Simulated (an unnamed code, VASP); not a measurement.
# Timings for Cs7Sn8I23: HSE06 and more

The system is a supercell of composition Cs7Sn8I23. A run at the HSE06 level (38 atoms, 1×1×1 shifted k mesh) finished in 26 s in the unnamed code, on one NVIDIA GB200 GPU and 8 threads of an Arm Neoverse V2.

Cell: 38 atoms, edges of 12.314 Å, angles of 90°, 49.14 Å³ per atom. Single points with forces, populations and analysis of states, run with the unnamed code. Settings: a 1×1×1 shifted k mesh; no spin polarisation; symmetry off. Each one ran with one NVIDIA GB200 GPU and 8 threads of an Arm Neoverse V2.

| Method | Basis | Gap (eV) | Largest force (eV/Å) | Wall time |
| --- | --- | --- | --- | --- |
| r²SCAN | PAW, 500 eV | 1.66 | 0.077 | 4.9 s |
| HSE06 | PAW, 420 eV | 2.09 | 0.070 | 26 s |

No cost ratio is given, since the runs differ in settings.

Starting cell: 38 atoms, edges of 12.314 Å, angles of 90°, 49.14 Å³ per atom. Its atoms' positions may differ from those above. Relaxation of the atoms, computed with VASP 6.6.1. Settings: plane waves to 450 eV with PAW (Cs_sv, I, Sn_d); a 1×1×1 shifted k mesh; no spin polarisation; symmetry off. PBEsol result: gap 1.85 eV.

The HSE06 run was launched with `dft run in.yaml --threads 8 --pin off --max-ram 118750MiB --runs-dir r --events-out ev --progress --plain --backend cuda --devices 0, --max-vram 170GiB`.

Each time is the wall time of a single run on a host shared with other jobs, which makes it rough. Other jobs may have used the GPU too. The times of the unnamed code are those of a development build of December 2026. Gaps lie between the cell's highest filled and lowest empty level on the k mesh. Results belong to these settings; their convergence is not shown here.
